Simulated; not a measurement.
# What r²SCAN and PBE0 cost for ZrH3S3F

ZrH3S3F (SMILES [F][Zr]([SH])([SH])[SH]) has 8 atoms, and is taken here as neutral and with spin multiplicity 3, which need not be its ground state. A run at the PBE0/def2-TZVPD level (245 basis functions) took 3.4 min, on 2 threads of an Arm Neoverse V2. Every run below took under five minutes.

Neighbour distances: Zr–S 2.43 Å, Zr–F 1.90 Å, S–H 1.36 Å. Single point, run with an electronic-structure code. Settings: def2-TZVPD (245 functions); unrestricted; core potential. PBE0 took 3.4 min on 2 threads of an Arm Neoverse V2. Result: energy −1342.92999 hartree.

Another geometry was used too. Neighbour distances: Zr–S 2.44 to 2.45 Å, Zr–F 1.85 Å, S–H 1.34 to 1.35 Å. Single point, run with an electronic-structure code. Settings: def2-SVP (114 functions); unrestricted; no search from other starts; core potential. r²SCAN-D4 took 11 s on 2 threads of an Arm Neoverse V2. Result: energy −1342.82878 hartree.

The PBE0/def2-TZVPD run was launched with `dft run input.yaml --threads 2 --pin off --max-ram 5220MiB --events-out events.jsonl --progress --plain --runs-dir runs`.

Each time is the wall time of a single run on a shared host, where other jobs can slow it. The program was a development build of December 2026, and later builds may differ in speed. Unless noted, its times include a search for a lower state from other starts. Results belong to these settings; their convergence is not shown here.
